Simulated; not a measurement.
# Li2HgBr4 at 2 levels of theory: results, times and hardware

The system is a crystal of composition Li2HgBr4. A relaxation of cell and atoms at the r²SCAN+rVV10 level (7 atoms, 4×6×4 k mesh) finished in 3.3 min, on 4 threads of an Arm Neoverse V2. Every run below took under five minutes.

Starting cell: 7 atoms, space group Pm, edges of 6.830, 4.296 and 6.613 Å, angles of 90°, 104.9° and 90°, 26.79 Å³ per atom. Relaxation of cell and atoms, computed with an electronic-structure code. Settings: plane waves to 500 eV with PAW; a 4×6×4 k mesh; no spin polarisation. r²SCAN+rVV10 took 3.3 min on 4 threads of an Arm Neoverse V2. Result: relaxed volume 26.77 Å³/atom, gap 2.06 eV.

Starting cell: 7 atoms, space group Pm, edges of 6.801, 4.039 and 7.292 Å, angles of 90°, 90.3° and 90°, 28.61 Å³ per atom. Relaxation of cell and atoms, computed with an electronic-structure code. Further output: fields on a grid. Settings: plane waves to 420 eV with PAW; a 4×6×4 k mesh; no spin polarisation. PBEsol took 2.1 min on 4 threads of an Arm Neoverse V2. Result: relaxed volume 26.79 Å³/atom, gap 1.63 eV.

The r²SCAN+rVV10 run was launched with `dft run input.yaml --threads 4 --pin off --max-ram 4608MiB --backend cpu --events-out ev --progress --plain --runs-dir out`.

Times are wall-clock times, each measured once on a host shared with other jobs, which makes it rough. The times of the program are those of a development build of December 2026. Gaps are read on the k mesh, which can miss the band edges. Results belong to these settings; their convergence is not shown here.
